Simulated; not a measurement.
What r²SCAN and PBE0 cost for TiN2H6O2

TiN2H6O2 has 11 atoms, and is taken here as neutral and with spin multiplicity 3, which need not be its ground state. A run at the PBE0/def2-TZVPD level (256 basis functions) finished in 61 s, on 2 threads of an Arm Neoverse V2. Every run below took under five minutes.

Neighbour distances: Ti–O 1.79 Å, Ti–N 1.87 Å, O–H 0.96 Å, N–H 1.02 Å. Single point, computed with an electronic-structure code. Settings: def2-TZVPD (256 functions); unrestricted. PBE0 took 61 s on 2 threads of an Arm Neoverse V2. Result: energy −1112.68286 hartree.

Another geometry was used too. Neighbour distances: Ti–O 1.80 to 1.81 Å, Ti–N 1.88 to 1.89 Å, O–H 0.96 Å, N–H 1.02 Å. Single point, run with an electronic-structure code. Settings: def2-SVP (117 functions); unrestricted; no search from other starts. r²SCAN-D4 took 8.7 s on 2 threads of an Arm Neoverse V2. Result: energy −1112.59084 hartree.

The PBE0/def2-TZVPD run was launched with:
    dft run input.yaml --threads 2 --pin off --max-ram 5220MiB --events-out events.jsonl --progress --plain --runs-dir runs

Each time is the wall time of a single run on a host shared with other jobs, which makes it rough. The times of the program are those of a development build of December 2026. Unless noted, its times include a search for a lower state from other starts. The results hold for the settings shown, and need not be converged.
